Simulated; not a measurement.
# What LDA and CCSD(T) cost for C2H4OSTeZn

C2H4OSTeZn has 10 atoms, and is taken here as neutral and with spin multiplicity 1. A run at the CCSD(T)/def2-TZVPP level (305 basis functions) took 8.0 s, on one NVIDIA H100 GPU and 2 threads of an AMD EPYC 7R13 (Zen 3). Every run below took under ten seconds.

Neighbour distances include: C–Te 2.07 Å, Zn–S 2.49 Å, Zn–O 1.86 Å, C–S 1.64 Å. Single points, run with an electronic-structure code. Settings: core potential. Each one ran with one NVIDIA H100 GPU and 2 threads of an AMD EPYC 7R13 (Zen 3).

| Method | Basis | Energy (hartree) | Correlation energy (hartree) | HOMO–LUMO gap (eV) | Dipole (D) | Wall time | Notes |
| --- | --- | --- | --- | --- | --- | --- | --- |
| LDA | def2-TZVPP (305 functions) | −2593.63302 | – | 2.34 | – | 2.1 s |  |
| revPBE-D4 | def2-TZVPP (305 functions) | −2599.36498 | – | 2.34 | – | 1.8 s |  |
| B97M-V | def2-TZVPP (305 functions) | −2599.03874 | – | 2.73 | – | 2.9 s |  |
| r²SCAN-D4 | def2-TZVPP (305 functions) | −2599.51233 | – | 2.66 | 4.12 | 3.0 s | also forces |
| HSE06-D4 | def2-TZVPP (305 functions) | −2598.96054 | – | 3.51 | – | 2.3 s |  |
| LC-ωPBE | def2-TZVPP (305 functions) | −2599.10045 | – | 8.78 | – | 2.4 s |  |
| PBE0-D4 | def2-TZVPP (305 functions) | −2598.97923 | – | 4.26 | – | 2.0 s |  |
| B2PLYP | def2-TZVPP (305 functions) | −2598.81782 | – | – | – | 3.1 s | 21 frozen orbitals |
| MP2 | def2-QZVPP (543 functions) | −2597.33787 | −1.96781 | – | – | 3.8 s | 21 frozen orbitals |
| RPA@PBE | def2-TZVPP (305 functions) | −2597.61750 | −2.42660 | – | – | 4.2 s | 21 frozen orbitals |
| CCSD(T) | def2-TZVPP (305 functions) | −2597.04390 | −1.73616 | – | – | 8.0 s | 21 frozen orbitals |

No ratio to LDA/def2-TZVPP is drawn for the higher levels, because of different settings or a GPU on a shared host.

The CCSD(T)/def2-TZVPP run was launched with `dft run in.yaml --threads 2 --pin off --events-out ev --progress --plain --max-ram 22528MiB --backend cuda --devices 0, --max-vram 18GiB`.

Each time is the wall time of a single run on a host shared with other jobs, which makes it rough. Other jobs may have used the GPU too. The times of the program are those of a development build of December 2026. Unless noted, its times include a search for a lower state from other starts. The results hold for the settings shown, and need not be converged.
